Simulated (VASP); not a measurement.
# Timings for Rb3K2: PBE and r²SCAN

The system is a sheet of composition Rb3K2. A run at the r²SCAN level (5 atoms, 18×18×1 k mesh) finished in 4.3 h in VASP, with 1 MPI rank on an Intel Xeon.

Cell: 5 atoms, edges of 4.913, 4.913 and 55.415 Å, angles of 90°, 90° and 120°. Single points with forces and stress, run with VASP 6.6.1. Settings: no spin polarisation. Each one ran with 1 MPI rank on an Intel Xeon.

| Method | Basis | k mesh | Gap (eV) | Largest force (eV/Å) | Wall time | Notes |
| --- | --- | --- | --- | --- | --- | --- |
| PBE | PAW (K_sv, Rb_sv), 520 eV | 12×12×1 | none | 0.002 | 28 min | also fields on a grid |
| r²SCAN | PAW (K_sv, Rb_sv), 440 eV | 18×18×1 | none | 0.013 | 4.3 h |  |

No cost ratio is given, since the runs differ in settings. The time of r²SCAN includes a first step with PBE, which took 32 min.

Each step of the r²SCAN run was launched with `mpirun -np 1 vasp_std > vasp.out`.

Times are wall-clock times, each measured once on a host shared with other jobs, which makes it rough. Results belong to these settings; their convergence is not shown here.
